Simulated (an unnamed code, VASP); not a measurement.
Ga16BN15: results and run times by method

The system is a supercell of composition Ga16BN15. A run at the HSE06 level (32 atoms, 1×1×1 shifted k mesh) finished in 57 s in the unnamed code, on 8 threads of an Arm Neoverse V1, building on an earlier run.

Cell: 32 atoms, edges of 6.437, 6.437 and 10.487 Å, angles of 90°, 90° and 120°, 11.76 Å³ per atom. Single points with forces, run with the unnamed code. Settings: a 1×1×1 shifted k mesh; no spin polarisation. Each run used 8 threads of an Arm Neoverse V1.

Method  Basis                         Gap (eV)  Largest force (eV/Å)  Wall time  Notes
LDA     PAW (an earlier set), 420 eV  0.34      0.128                 3.8 s
PBE     PAW (an earlier set), 550 eV  0.37      0.016                 5.5 s
r²SCAN  PAW (an earlier set), 500 eV  0.56      0.181                 6.8 s
HSE06   PAW (an earlier set), 420 eV  1.29      0.411                 57 s       started from an earlier run; also populations and analysis of states

No ratio to PBE is drawn for r²SCAN or HSE06, since the runs differ in settings. The gap is 0.95 eV wider with HSE06 than with LDA. At one k point in this cell, the results of HSE06 may be off.

Cell: 32 atoms, edges of 6.437, 6.437 and 10.487 Å, angles of 90°, 90° and 120°, 11.76 Å³ per atom. Its atoms' positions may differ from those above. Single point with forces, stress and populations, run with VASP 6.6.1. Settings: plane waves to 520 eV with PAW (B, Ga_d, N); a 1×1×1 shifted k mesh; spin-polarised; symmetry off; total moment held; PBE0 (PRECFOCK = Fast) on one NVIDIA H100 GPU and 1 MPI rank on an AMD EPYC 7R13 (Zen 3). Result: pressure −4.1 GPa, largest force 2.331 eV/Å, net moment 2.00 μB.

The forces show that the atoms are well away from equilibrium.

The HSE06 run was launched with:
    dft run input.yaml --threads 8 --pin off --max-ram 19783MiB --backend cpu --events-out ev --progress --plain --runs-dir out

Each time is the wall time of a single run on a shared host, where other jobs can slow it. The unnamed code was a development build of December 2026, and later builds may differ in speed. Gaps lie between the cell's highest filled and lowest empty level on the k mesh. The 1×1×1 mesh is coarse, and a denser one would cost more. The results hold for the settings shown, and need not be converged.
